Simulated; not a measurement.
# What PBE and CCSD(T) cost for C2H6FGa

C2H6FGa (SMILES [CH3][GaH][CH2]F) has 10 atoms, and is taken here as neutral and with spin multiplicity 1. A run at the CCSD(T)/def2-TZVPP level (225 basis functions) finished in 30 s, on 4 threads of an Intel Xeon 6975P-C (Granite Rapids). Every run below took under a minute.

Neighbour distances: Ga–C 1.96 to 1.99 Å, C–F 1.40 Å, Ga–H 1.58 Å, C–H 1.09 to 1.10 Å. Single points, computed with an electronic-structure code. Each one ran with 4 threads of an Intel Xeon 6975P-C (Granite Rapids).

| Method | Basis | Energy (hartree) | Correlation energy (hartree) | HOMO–LUMO gap (eV) | Dipole (D) | Wall time | Notes |
| --- | --- | --- | --- | --- | --- | --- | --- |
| PBE-D4 | def2-TZVPP (225 functions) | −2104.07331 | – | 4.13 | 1.04 | 1.9 s | also forces |
| r²SCAN-D4 | def2-TZVPP (225 functions) | −2104.46827 | – | 4.69 | 1.13 | 3.2 s | also forces |
| B3LYP-D4 | def2-TZVPP (225 functions) | −2104.63985 | – | 5.78 | 1.22 | 3.0 s | also forces |
| PBE0-D4 | def2-TZVPP (225 functions) | −2104.12621 | – | 6.29 | – | 2.0 s |  |
| ωB97X-V | def2-TZVPP (225 functions) | −2104.33767 | – | 10.57 | – | 4.5 s |  |
| B2PLYP | def2-TZVPP (225 functions) | −2104.07381 | – | – | – | 2.8 s | 12 frozen orbitals |
| MP2 | def2-QZVPP (440 functions) | −2103.14178 | −1.12910 | – | – | 11 s | 12 frozen orbitals |
| CCSD(T) | def2-TZVPP (225 functions) | −2102.85629 | −0.89226 | – | – | 30 s | 12 frozen orbitals |

On like hardware and at like settings, r²SCAN-D4/def2-TZVPP took about 1.7 times as long as PBE-D4/def2-TZVPP, and B3LYP-D4/def2-TZVPP about 1.5 times. No ratio to PBE-D4/def2-TZVPP is drawn for the other higher levels, since the runs differ in settings.

The CCSD(T)/def2-TZVPP run was launched with `dft run in.yaml --threads 4 --pin off --events-out ev --progress --plain --max-ram 10444MiB`.

Each time is the wall time of a single run on a shared host, where other jobs can slow it. The times of the program are those of a development build of December 2026. Unless noted, its times include a search for a lower state from other starts. The results hold for the settings shown, and need not be converged.
